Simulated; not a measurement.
# The cost of calculations on GeO2

The system is a periodic cell of composition GeO2. A run at the r²SCAN level (36 atoms, 1×1×1 shifted k mesh) took 6.8 s, on one NVIDIA H100 GPU and 2 threads of an AMD EPYC 7R13 (Zen 3). Every run below took under ten seconds.

Cell: 36 atoms, space group P3_221, edges of 7.694, 7.694 and 10.184 Å, angles of 70.7°, 70.7° and 69.9°, 14.39 Å³ per atom. Single points, run with an electronic-structure code. Settings: a 1×1×1 shifted k mesh; no spin polarisation. Each one ran with one NVIDIA H100 GPU and 2 threads of an AMD EPYC 7R13 (Zen 3).
- PBE (plane waves to 420 eV with PAW (an earlier set)): 4.7 s; gap 3.75 eV
- r²SCAN (plane waves to 500 eV with PAW (an earlier set); also forces): 6.8 s; gap 4.38 eV, largest force 0.498 eV/Å

No cost ratio is given, since the runs differ in settings.

Each time is the wall time of a single run on a shared host, where other jobs can slow it. Other jobs may have used the GPU too. The times of the program are those of a development build of December 2026. Gaps are read on the k mesh, which can miss the band edges. The 1×1×1 mesh is coarse, and a denser one would cost more. Results belong to these settings; their convergence is not shown here.
